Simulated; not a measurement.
# C6H21AlN2: results and run times by method

C6H21AlN2 has 30 atoms, and is taken here as neutral and with spin multiplicity 1. A run at the MP2/def2-SVP level (235 basis functions) finished in 6.5 s, on 4 threads of an Arm Neoverse V2, building on an earlier run.

Neighbour distances: Al–N 2.22 Å, C–N 1.47 Å, Al–H 1.64 Å, C–H 1.11 to 1.12 Å. Single points, run with an electronic-structure code. Settings: no search from other starts; started from an earlier run. Each one ran with 4 threads of an Arm Neoverse V2.
- PBE-D4 (def2-TZVP, 411 functions): 8.5 s; energy −592.72926 hartree, HOMO–LUMO gap 5.94 eV
- r²SCAN-D4 (def2-TZVP, 411 functions): 16 s; energy −593.09738 hartree, HOMO–LUMO gap 6.80 eV
- HSE06-D4 (def2-TZVP, 411 functions): 17 s; energy −592.77999 hartree, HOMO–LUMO gap 7.18 eV
- PBE0-D4 (def2-TZVP, 411 functions; also forces): 23 s; energy −592.81001 hartree, HOMO–LUMO gap 7.95 eV
- ωB97M-V (def2-TZVP, 411 functions): 41 s; energy −593.11296 hartree, HOMO–LUMO gap 11.61 eV
- MP2 (def2-SVP, 235 functions; 13 frozen orbitals): 6.5 s; energy −591.23263 hartree, correlation energy −1.32867 hartree

No ratio to PBE-D4/def2-TZVP is drawn for the higher levels, because of different settings or a start from an earlier run.

The MP2/def2-SVP run was launched with `dft run in.yaml --threads 4 --pin off --events-out ev --progress --plain --max-ram 6963MiB`.

Each time is the wall time of a single run on a shared host, where other jobs can slow it. The times of the program are those of a development build of December 2026. Results belong to these settings; their convergence is not shown here.
